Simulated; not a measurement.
What PBE and CCSD(T) cost for Sn2Ge2

Sn2Ge2 has 4 atoms, and is taken here as neutral and with spin multiplicity 1. A run at the CCSD(T)/def2-TZVPP level (196 basis functions) finished in 19 s, on one NVIDIA H100 GPU and 2 threads of an AMD EPYC 7R13 (Zen 3), building on an earlier run. Every run below took under a minute.

Neighbour distances: Sn–Sn 2.90 Å, Sn–Ge 2.60 to 2.79 Å, Ge–Ge 2.39 Å. Single points, run with an electronic-structure code. Settings: no search from other starts.

Method     Basis                       Energy (hartree)  Correlation energy (hartree)  HOMO–LUMO gap (eV)  Dipole (D)  Wall time  Hardware                                            Notes
PBE-D4     def2-TZVP (196 functions)   −4582.08590       –                             1.08                –           4.2 s      2 threads, AMD EPYC 7R13 (Zen 3)                    core potential; started from an earlier run
revPBE-D4  def2-TZVP (196 functions)   −4582.49041       –                             1.10                –           3.6 s      2 threads, AMD EPYC 7R13 (Zen 3)                    core potential; started from an earlier run
r²SCAN-D4  def2-TZVP (196 functions)   −4582.83464       –                             1.28                1.36        8.5 s      2 threads, AMD EPYC 7R13 (Zen 3)                    core potential; started from an earlier run; also forces
HF         STO-3G (90 functions)       −16030.05359      –                             7.31                –           2.2 s      2 threads, AMD EPYC 7R13 (Zen 3)
PBE0-D4    def2-TZVP (196 functions)   −4582.18862       –                             2.45                –           9.5 s      2 threads, AMD EPYC 7R13 (Zen 3)                    core potential; started from an earlier run
MP2        def2-TZVP (196 functions)   −4578.59334       −1.11140                      –                   –           11 s       2 threads, AMD EPYC 7R13 (Zen 3)                    26 frozen orbitals; core potential; started from an earlier run
RPA@PBE    def2-TZVP (196 functions)   −4578.92883       −1.52261                      –                   –           11 s       2 threads, AMD EPYC 7R13 (Zen 3)                    26 frozen orbitals; core potential; started from an earlier run
CCSD(T)    def2-TZVPP (196 functions)  −4578.59751       −1.11556                      –                   –           19 s       1 × NVIDIA H100 + 2 threads, AMD EPYC 7R13 (Zen 3)  26 frozen orbitals; core potential; started from an earlier run

No ratio to PBE-D4/def2-TZVP is drawn for the higher levels, because of different hardware or settings or a start from an earlier run. A busy host probably lengthened the run of CCSD(T)/def2-TZVPP.

The CCSD(T)/def2-TZVPP run was launched with:
    dft run in.yaml --threads 2 --pin off --events-out ev --progress --plain --max-ram 32768MiB --backend cuda --devices 0, --max-vram 18GiB

Times are wall-clock times, each measured once on a host shared with other jobs, which makes it rough. Other jobs may have used the GPU too. The times of the program are those of a development build of December 2026. The results hold for the settings shown, and need not be converged.
